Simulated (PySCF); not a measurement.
# C5H9B2NO2 at 2 levels of theory: results, times and hardware

C5H9B2NO2 (SMILES OB(O)[BH2-][n+]1ccccc1) has 19 atoms, and is taken here as neutral and with spin multiplicity 1. An NMR calculation at the PBE0/pcSseg-1 level (215 basis functions) needed 51 s in PySCF, on 1 thread of an Arm Neoverse V2.

Neighbour distances include: B–O 1.37 to 1.38 Å, C–N 1.34 Å, B–N 1.58 Å, C–C 1.39 Å. NMR calculations, run with PySCF 2.14.0 (with in-house routines). Settings: pcSseg-1 (215 functions); density fitting. Each one ran with 1 thread of an Arm Neoverse V2.

| Method | Mean C shielding (ppm) | Mean H shielding (ppm) | HOMO–LUMO gap (eV) | Wall time | Notes |
| --- | --- | --- | --- | --- | --- |
| KT2 | 53.3 | 25.54 | 2.82 | 54 s |  |
| PBE0 | 41.3 | 25.18 | 5.18 | 51 s | continuum solvent, methanol |

No cost ratio is given, since the runs differ in settings.

Times are wall-clock times, each measured once on a shared host, where other jobs can slow it. The results hold for the settings shown, and need not be converged.
